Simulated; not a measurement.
# The cost of calculations on C2H2BS

C2H2BS has 6 atoms, and is taken here as neutral and with spin multiplicity 2. A run at the CCSD(T)/def2-TZVPP level (163 basis functions) needed 1.7 min, on 2 threads of an Arm Neoverse V2. Every run below took under five minutes.

Neighbour distances: C–S 1.65 Å, B–S 1.81 Å, C–C 1.27 Å, B–H 1.19 Å. Single points, run with an electronic-structure code. Settings: def2-TZVPP (163 functions); unrestricted. Hardware for each run: 2 threads of an Arm Neoverse V2.
- PBE-D4: 5.5 s; energy −500.01495 hartree
- r²SCAN-D4: 13 s; energy −500.23394 hartree
- B3LYP-D4: 7.0 s; energy −500.35729 hartree
- PBE0-D4: 7.5 s; energy −500.05158 hartree
- ωB97M-V: 32 s; energy −500.25978 hartree
- CCSD(T) (8 frozen orbitals): 1.7 min; energy −499.60506 hartree, correlation energy −0.59609 hartree

No ratio to PBE-D4 is drawn for the higher levels, because of different settings or searches for a lower state.

The CCSD(T) run was launched with `dft run in.yaml --threads 2 --pin off --events-out ev --progress --plain --max-ram 4352MiB`.

Each time is the wall time of a single run on a host shared with other jobs, which makes it rough. The times of the program are those of a development build of December 2026. Unless noted, its times include a search for a lower state from other starts. The results hold for the settings shown, and need not be converged.
